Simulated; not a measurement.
# What PBE and r²SCAN cost for W16H2S

The system is a slab of composition W16H2S. A run at the r²SCAN level (19 atoms, 5×6×1 k mesh) needed 2.3 min, on 4 threads of an Intel Xeon at 2.5 GHz (Skylake/Cascade Lake). Every run below took under five minutes.

Cell: 19 atoms, edges of 6.320, 5.473 and 23.203 Å, angles of 90°, 90° and 54.7°. Single points with forces, computed with an electronic-structure code. Settings: a 5×6×1 k mesh; no spin polarisation.
- PBE (plane waves to 420 eV with PAW): 64 s on 4 threads of an Intel Xeon at 2.5 GHz (Skylake/Cascade Lake); no gap, largest force 0.642 eV/Å
- revPBE-D3(BJ) (plane waves to 420 eV with PAW): 60 s on 4 threads of an Intel Xeon at 2.5 GHz (Skylake/Cascade Lake); no gap, largest force 0.542 eV/Å
- r²SCAN (plane waves to 500 eV with PAW): 2.3 min on 4 threads of an Intel Xeon at 2.5 GHz (Skylake/Cascade Lake); no gap, largest force 0.708 eV/Å
- r²SCAN (plane waves to 500 eV with PAW): 5.6 s on one NVIDIA H100 GPU and 2 threads of an AMD EPYC 7R13 (Zen 3); no gap, largest force 0.708 eV/Å

No ratio to PBE is drawn for r²SCAN (CPU) or r²SCAN (GPU), since the runs differ in hardware or settings. The forces show that the atoms are well away from equilibrium.

The r²SCAN (CPU) run was launched with `dft run input.yaml --threads 4 --pin off --max-ram 8192MiB --backend cpu --events-out ev --progress --plain --runs-dir out`.

Times are wall-clock times, each measured once on a shared host, where other jobs can slow it. Other jobs may have used the GPU too. The times of the program are those of a development build of December 2026. Results belong to these settings; their convergence is not shown here.
